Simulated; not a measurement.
# How long does CCSD(T) take for C5H6Cl2F2?

C5H6Cl2F2 (SMILES FC(F)C1CC1C(Cl)Cl) has 15 atoms, and is taken here as neutral and with spin multiplicity 1. A run at the CCSD(T)/def2-SVP level (164 basis functions) finished in 86 s, on 4 threads of an Arm Neoverse V1.

Neighbour distances: C–Cl 1.80 to 1.81 Å, C–F 1.36 to 1.37 Å, C–C 1.50 to 1.51 Å, C–H 1.09 to 1.10 Å. Single points, run with an electronic-structure code. Each run used 4 threads of an Arm Neoverse V1.

| Method | Basis | Energy (hartree) | Correlation energy (hartree) | Wall time | Notes |
| --- | --- | --- | --- | --- | --- |
| MP2 | def2-TZVPP (385 functions) | −1312.56446 | −1.70462 | 16 s | 17 frozen orbitals |
| CCSD(T) | def2-SVP (164 functions) | −1311.50703 | −1.42426 | 86 s | 17 frozen orbitals |

No ratio is drawn from the two times, since the runs differ in settings.

Another geometry was used too. Neighbour distances: C–Cl 1.78 Å, C–F 1.35 to 1.36 Å, C–C 1.50 to 1.51 Å, C–H 1.08 to 1.10 Å. Single point, run with an electronic-structure code. Settings: def2-SVP (164 functions); no search from other starts. r²SCAN-D4 took 3.0 s on 4 threads of an Arm Neoverse V1. Result: energy −1313.36318 hartree.

The CCSD(T)/def2-SVP run was launched with `dft run input.yaml --threads 4 --pin off --max-ram 7830MiB --events-out events.jsonl --progress --plain --runs-dir runs`.

Each time is the wall time of a single run on a shared host, where other jobs can slow it. The times of the program are those of a development build of December 2026. Unless noted, its times include a search for a lower state from other starts. The results hold for the settings shown, and need not be converged.
